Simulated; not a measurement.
# How long does PBE0 take for Ge2H5O?

Ge2H5O has 8 atoms, and is taken here as neutral and with spin multiplicity 2. A geometry optimisation at the PBE0/def2-SVP level (103 basis functions) needed 1.8 min, on one NVIDIA H100 GPU and 1 thread of an AMD EPYC 7R13 (Zen 3). Every run below took under five minutes.

Neighbour distances at the start: Ge–Ge 2.76 Å, Ge–O 1.73 to 1.78 Å, Ge–H 1.49 to 1.59 Å. Geometry optimisation, run with an electronic-structure code. Settings: def2-SVP (103 functions); unrestricted. PBE0 took 1.8 min on one NVIDIA H100 GPU and 1 thread of an AMD EPYC 7R13 (Zen 3). Result: energy −4231.02130 hartree, dipole 0.97 D.

Neighbour distances at the start: Ge–Ge 2.76 Å, Ge–O 1.72 to 1.78 Å, Ge–H 1.49 to 1.60 Å. Geometry optimisation, computed with an electronic-structure code. Settings: def2-SVP (103 functions); unrestricted. PBE-D4 took 27 s on 4 threads of an Arm Neoverse V2. Result: energy −4230.91386 hartree, dipole 1.02 D.

The PBE0 run was launched with `dft run in.yaml --threads 1 --pin off --events-out ev --progress --plain --max-ram 16896MiB --backend cuda --devices 0, --max-vram 18GiB`.

Times are wall-clock times, each measured once on a host shared with other jobs, which makes it rough. Other jobs may have used the GPU too. The program was a development build of December 2026, and later builds may differ in speed. Unless noted, its times include a search for a lower state from other starts. Results belong to these settings; their convergence is not shown here.
